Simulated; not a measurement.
The cost of calculations on Cu2AlSb3

The system is a crystal of composition Cu2AlSb3. A run at the r²SCAN level (6 atoms, 8×6×6 k mesh) finished in 84 s, on 1 thread of an Intel Xeon Platinum 8488C (Sapphire Rapids). Every run below took under five minutes.

Starting cell: 6 atoms, space group Amm2, edges of 3.951, 6.339 and 6.339 Å, angles of 90.7°, 90° and 90°, 26.46 Å³ per atom. Relaxation of cell and atoms, computed with an electronic-structure code. Settings: plane waves to 420 eV with PAW; a 4×4×4 k mesh; no spin polarisation. PBE took 90 s on 1 thread of an Intel Xeon Platinum 8488C (Sapphire Rapids). Result: relaxed volume 25.89 Å³/atom, no gap.

Another cell: 6 atoms, space group Amm2, edges of 3.843, 6.360 and 6.360 Å, angles of 99.5°, 90° and 90°, 25.55 Å³ per atom. Single point with forces and stress, computed with an electronic-structure code. Settings: plane waves to 500 eV with PAW; an 8×6×6 k mesh; no spin polarisation. r²SCAN took 84 s on 1 thread of an Intel Xeon Platinum 8488C (Sapphire Rapids). Result: no gap, pressure −1.8 GPa, largest force 0.322 eV/Å.

The r²SCAN run was launched with:
    dft run input.yaml --threads 1 --pin off --max-ram 2560MiB --backend cpu --events-out ev --progress --plain --runs-dir out

Times are wall-clock times, each measured once on a shared host, where other jobs can slow it. The times of the program are those of a development build of December 2026. The results hold for the settings shown, and need not be converged.
